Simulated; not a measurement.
# Timings for CH6FNSi2: PBE, CCSD(T) and more

CH6FNSi2 (SMILES F[SiH]1NC1[SiH3]) has 11 atoms, and is taken here as neutral and with spin multiplicity 1. A run at the CCSD(T)/def2-TZVPP level (261 basis functions) finished in 2.7 min, on 4 threads of an Arm Neoverse V2.

Neighbour distances include: Si–F 1.59 Å, Si–N 1.69 Å, Si–C 1.82 to 1.86 Å, C–N 1.53 Å. Single points, computed with an electronic-structure code. Each run used 4 threads of an Arm Neoverse V2.

| Method | Basis | Energy (hartree) | Correlation energy (hartree) | HOMO–LUMO gap (eV) | Dipole (D) | Wall time | Notes |
| --- | --- | --- | --- | --- | --- | --- | --- |
| PBE-D4 | def2-TZVPP (261 functions) | −774.91734 | – | 5.26 | 1.21 | 2.8 s | also forces |
| r²SCAN-D4 | def2-TZVPP (261 functions) | −775.28284 | – | 5.87 | 1.25 | 5.5 s | also forces |
| PBE0-D4 | def2-TZVPP (261 functions) | −774.98221 | – | 7.40 | – | 3.3 s |  |
| ωB97M-V | def2-TZVPP (261 functions) | −775.31960 | – | 11.26 | 1.35 | 13 s | also forces |
| ωB97X-V | def2-TZVPP (261 functions) | −775.27554 | – | 11.71 | – | 8.5 s |  |
| B2PLYP | def2-TZVPP (261 functions) | −775.05427 | – | – | – | 6.0 s | 13 frozen orbitals |
| MP2 | def2-QZVPP (491 functions) | −774.21322 | −0.93653 | – | – | 22 s | 13 frozen orbitals |
| CCSD(T) | def2-TZVPP (261 functions) | −774.19227 | −0.94343 | – | – | 2.7 min | 13 frozen orbitals |

With matching settings and hardware, r²SCAN-D4/def2-TZVPP took about 2.0 times as long as PBE-D4/def2-TZVPP, and ωB97M-V/def2-TZVPP about 4.5 times. No ratio to PBE-D4/def2-TZVPP is drawn for the other higher levels, since the runs differ in settings.

The CCSD(T)/def2-TZVPP run was launched with `dft run in.yaml --threads 4 --pin off --events-out ev --progress --plain --max-ram 10444MiB`.

Each time is the wall time of a single run on a shared host, where other jobs can slow it. The times of the program are those of a development build of December 2026. Unless noted, its times include a search for a lower state from other starts. Results belong to these settings; their convergence is not shown here.
